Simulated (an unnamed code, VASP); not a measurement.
# How long does r²SCAN take for Li2PtH6?

The system is a crystal of composition Li2PtH6. A relaxation of cell and atoms at the r²SCAN+rVV10 level (9 atoms, 6×6×4 k mesh) finished in 76 s in the unnamed code, on 4 threads of an Arm Neoverse V2.

Starting cell: 9 atoms, space group Cmmm, edges of 5.081, 5.081 and 5.862 Å, angles of 90°, 90° and 76.6°, 16.36 Å³ per atom. Relaxation of cell and atoms, computed with the unnamed code. Further output: fields on a grid. Settings: plane waves to 500 eV with PAW; a 6×6×4 k mesh; no spin polarisation. r²SCAN+rVV10 took 76 s on 4 threads of an Arm Neoverse V2. Result: relaxed volume 14.49 Å³/atom, gap 3.63 eV.

The cell is the same as at the start above. Single point with forces, stress and fields on a grid, run with VASP 6.6.1. Settings: plane waves to 750 eV with PAW (H, Li_sv, Pt); a 6×6×4 k mesh; no spin polarisation; PBEsol. Result: gap 3.52 eV, pressure 0.0 GPa.

The r²SCAN+rVV10 run was launched with `dft run input.yaml --threads 4 --pin off --max-ram 4608MiB --backend cpu --events-out ev --progress --plain --runs-dir out`.

Times are wall-clock times, each measured once on a shared host, where other jobs can slow it. The unnamed code was a development build of December 2026, and later builds may differ in speed. Gaps are read on the k mesh, which can miss the band edges. The results hold for the settings shown, and need not be converged.
